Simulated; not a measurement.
# Timings for C2H7GaOSi: LDA, ωB97M-V and more

C2H7GaOSi (SMILES O[C]([GaH2])=C[SiH3]) has 12 atoms, and is taken here as neutral and with spin multiplicity 3, which need not be its ground state. A run at the ωB97M-V/def2-TZVP level (220 basis functions) took 16 s, on 4 threads of an Intel Xeon Platinum 8581C (Emerald Rapids). Every run below took under a minute.

Neighbour distances include: Ga–C 1.98 Å, Si–C 1.85 Å, C–O 1.37 Å, C–C 1.34 Å. Single points, run with an electronic-structure code. Settings: unrestricted. Each run used 4 threads of an Intel Xeon Platinum 8581C (Emerald Rapids).

| Method | Basis | Energy (hartree) | Dipole (D) | Wall time | Notes |
| --- | --- | --- | --- | --- | --- |
| LDA | cc-pVTZ-DK (265 functions) | −2383.98806 | – | 20 s |  |
| r²SCAN-D4 | def2-TZVPD (274 functions) | −2369.78621 | – | 15 s |  |
| ωB97M-V | def2-TZVP (220 functions) | −2369.69377 | 2.20 | 16 s | also forces |

No ratio to LDA/cc-pVTZ-DK is drawn for r²SCAN-D4/def2-TZVPD or ωB97M-V/def2-TZVP, since the runs differ in settings.

The ωB97M-V/def2-TZVP run was launched with `dft run in.yaml --threads 4 --pin off --events-out ev --progress --plain --max-ram 10444MiB`.

Each time is the wall time of a single run on a host shared with other jobs, which makes it rough. The program was a development build of December 2026, and later builds may differ in speed. Unless noted, its times include a search for a lower state from other starts. The results hold for the settings shown, and need not be converged.
